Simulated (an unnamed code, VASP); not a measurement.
Si at 3 levels of theory: results, times and hardware

The system is a crystal of composition Si. A run at the r²SCAN level (8 atoms, 12×12×10 k mesh) took 3.8 min in the unnamed code, on 1 thread of an Intel Xeon at 2.5 GHz (Skylake/Cascade Lake).

Cell: 8 atoms, space group Cmce, edges of 4.620, 4.620 and 4.736 Å, angles of 90°, 90° and 62°, 11.16 Å³ per atom. Single points with forces, stress, populations and field gradients, computed with the unnamed code. Settings: a 12×12×10 k mesh; no spin polarisation. Hardware for each run: 1 thread of an Intel Xeon at 2.5 GHz (Skylake/Cascade Lake).

Method  Basis        Gap (eV)  Pressure (GPa)  Largest force (eV/Å)  Wall time  Notes
LDA     PAW, 420 eV  none      38.8            0.049                 86 s
PBEsol  PAW, 420 eV  none      41.6            0.011                 94 s
r²SCAN  PAW, 500 eV  none      39.0            0.021                 3.8 min    also fields on a grid

No ratio to LDA is drawn for r²SCAN, since the runs differ in settings.

Starting cell: 4 atoms, space group Cmce, edges of 4.573, 4.573 and 3.720 Å, angles of 90°, 90° and 119.4°, 16.94 Å³ per atom. Relaxation of cell and atoms, run with VASP 6.6.1. Settings: plane waves to 600 eV with PAW (Si); a 4×4×6 k mesh; no spin polarisation. r²SCAN result: relaxed volume 16.79 Å³/atom, no gap.

The r²SCAN (unnamed code) run was launched with:
    dft run input.yaml --threads 1 --pin off --max-ram 3072MiB --backend cpu --events-out ev --progress --plain --runs-dir out

Times are wall-clock times, each measured once on a shared host, where other jobs can slow it. The times of the unnamed code are those of a development build of December 2026. The results hold for the settings shown, and need not be converged.
